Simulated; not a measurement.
# How long does r²SCAN take for In31H2O48?

The system is a supercell of composition In31H2O48 with a charge of +1 per cell. A run at the r²SCAN level (81 atoms, 1×1×1 k mesh) needed 5.3 s, on one NVIDIA H100 GPU and 4 threads of an AMD EPYC 7R13 (Zen 3). Every run below took under ten seconds.

Cell: 81 atoms, edges of 10.289 Å, angles of 90°, 13.45 Å³ per atom. Single points with forces, run with an electronic-structure code. Settings: a 1×1×1 k mesh; spin-polarised; total moment held. Each run used one NVIDIA H100 GPU and 4 threads of an AMD EPYC 7R13 (Zen 3).

| Method | Basis | Gap (eV) | Largest force (eV/Å) | Net moment (μB) | Wall time | Notes |
| --- | --- | --- | --- | --- | --- | --- |
| PBE | PAW (an earlier set), 420 eV | 0.17 | 0.026 | 2.00 | 2.5 s | started from an earlier run |
| r²SCAN | PAW (an earlier set), 500 eV | 0.40 | 0.448 | 2.00 | 5.3 s |  |

No ratio is drawn from the two times, since the runs differ in settings.

Each time is the wall time of a single run on a shared host, where other jobs can slow it. Other jobs may have used the GPU too. The times of the program are those of a development build of December 2026. With spin, its times can include a search for a lower state. Gaps lie between the cell's highest filled and lowest empty level on the k mesh. Results belong to these settings; their convergence is not shown here.
